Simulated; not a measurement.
# C2FLiS at 2 levels of theory: results, times and hardware

C2FLiS has 5 atoms, and is taken here as neutral and with spin multiplicity 3, which need not be its ground state. A run at the r²SCAN-D4/def2-SVP level (69 basis functions) took 5.1 s, on 1 thread of an Arm Neoverse V1. Every run below took under ten seconds.

Neighbour distances include: C–S 1.65 Å, C–F 1.44 Å, C–C 1.35 Å, Li–F 1.79 Å. Single points, run with an electronic-structure code. Settings: unrestricted. Each run used 1 thread of an Arm Neoverse V1.

| Method | Basis | Energy (hartree) | Wall time | Notes |
| --- | --- | --- | --- | --- |
| r²SCAN-D4 | def2-SVP (69 functions) | −581.27252 | 5.1 s | no search from other starts |
| HF | STO-3G (29 functions) | −573.25979 | 0.77 s |  |

No ratio is drawn from the two times, since the runs differ in settings. ⟨S²⟩ of the unrestricted determinant reaches 2.43, against 2.00 for a pure spin state.

The r²SCAN-D4/def2-SVP run was launched with `dft run input.yaml --threads 1 --pin off --max-ram 2610MiB --events-out events.jsonl --progress --plain --runs-dir runs`.

Times are wall-clock times, each measured once on a shared host, where other jobs can slow it. The program was a development build of December 2026, and later builds may differ in speed. Unless noted, its times include a search for a lower state from other starts. Results belong to these settings; their convergence is not shown here.
